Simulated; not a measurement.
# The cost of calculations on C5H7FO2

C5H7FO2 (SMILES O=C1CCC1OCF) has 15 atoms, and is taken here as neutral and with spin multiplicity 3, which need not be its ground state. A run at the PBE0/def2-SVPD level (225 basis functions) needed 8.7 s, on 2 threads of an Intel Xeon 6975P-C (Granite Rapids). Every run below took under ten seconds.

Neighbour distances: C–F 1.38 Å, C–O 1.20 to 1.40 Å, C–C 1.53 to 1.55 Å, C–H 1.10 to 1.11 Å. Single point, run with an electronic-structure code. Settings: def2-SVPD (225 functions); unrestricted. PBE0 took 8.7 s on 2 threads of an Intel Xeon 6975P-C (Granite Rapids). Result: energy −444.08265 hartree.

Another geometry was used too. Neighbour distances: C–F 1.38 Å, C–O 1.20 to 1.42 Å, C–C 1.51 to 1.54 Å, C–H 1.09 to 1.10 Å. Single point, run with an electronic-structure code. Settings: def2-SVP (147 functions); unrestricted; no search from other starts. r²SCAN-D4 took 4.5 s on 2 threads of an Intel Xeon 6975P-C (Granite Rapids). Result: energy −444.30443 hartree.

The PBE0/def2-SVPD run was launched with `dft run input.yaml --threads 2 --pin off --max-ram 5220MiB --events-out events.jsonl --progress --plain --runs-dir runs`.

Times are wall-clock times, each measured once on a shared host, where other jobs can slow it. The times of the program are those of a development build of December 2026. Unless noted, its times include a search for a lower state from other starts. Results belong to these settings; their convergence is not shown here.
